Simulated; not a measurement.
# How long does r²SCAN take for Tl4Te?

The system is a crystal of composition Tl4Te. A run at the r²SCAN level (5 atoms, 12×12×4 k mesh) finished in 60 s, on 1 thread of an Arm Neoverse V1.

Cell: 5 atoms, space group P-3m1, edges of 4.303, 4.303 and 11.086 Å, angles of 90°, 90° and 120°, 35.55 Å³ per atom. Single points with forces and stress, run with an electronic-structure code. Settings: a 12×12×4 k mesh; no spin polarisation. Each run used 1 thread of an Arm Neoverse V1.

| Method | Basis | Gap (eV) | Pressure (GPa) | Largest force (eV/Å) | Wall time | Notes |
| --- | --- | --- | --- | --- | --- | --- |
| PBE | PAW, 420 eV | none | 0.0 | 0.001 | 1.9 min | also bands on a path, DOS, Bader charges, populations and fields on a grid |
| r²SCAN | PAW, 500 eV | none | −0.9 | 0.017 | 60 s |  |

No ratio is drawn from the two times, since the runs differ in settings.

The r²SCAN run was launched with `dft run input.yaml --threads 1 --pin off --max-ram 2560MiB --backend cpu --events-out ev --progress --plain --runs-dir out`.

Each time is the wall time of a single run on a host shared with other jobs, which makes it rough. The program was a development build of December 2026, and later builds may differ in speed. Results belong to these settings; their convergence is not shown here.
